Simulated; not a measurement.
# The cost of calculations on CH2FInSe

CH2FInSe (SMILES F[C](=[Se])[InH2]) has 6 atoms, and is taken here as neutral and with spin multiplicity 1. A geometry optimisation at the r²SCANh-D4/def2-SVP level (96 basis functions) needed 32 s, on 2 threads of an Intel Xeon 6975P-C (Granite Rapids). Every run below took under a minute.

Neighbour distances at the start: In–C 1.89 Å, C–Se 1.86 Å, C–F 1.41 Å, In–H 1.26 to 1.41 Å. Geometry optimisations, run with an electronic-structure code. Settings: def2-SVP (96 functions); core potential.
- PBE-D4: 13 s on 4 threads of an Arm Neoverse V2; energy −2729.87607 hartree, dipole 0.99 D
- r²SCANh-D4: 32 s on 2 threads of an Intel Xeon 6975P-C (Granite Rapids); energy −2730.34239 hartree, dipole 1.38 D

No cost ratio is given, since the runs differ in hardware and settings.

The r²SCANh-D4 run was launched with `dft run input.yaml --threads 2 --pin off --max-ram 3072MiB --backend cpu --events-out ev --progress --plain --runs-dir out`.

Each time is the wall time of a single run on a host shared with other jobs, which makes it rough. The program was a development build of December 2026, and later builds may differ in speed. Unless noted, its times include a search for a lower state from other starts. The results hold for the settings shown, and need not be converged.
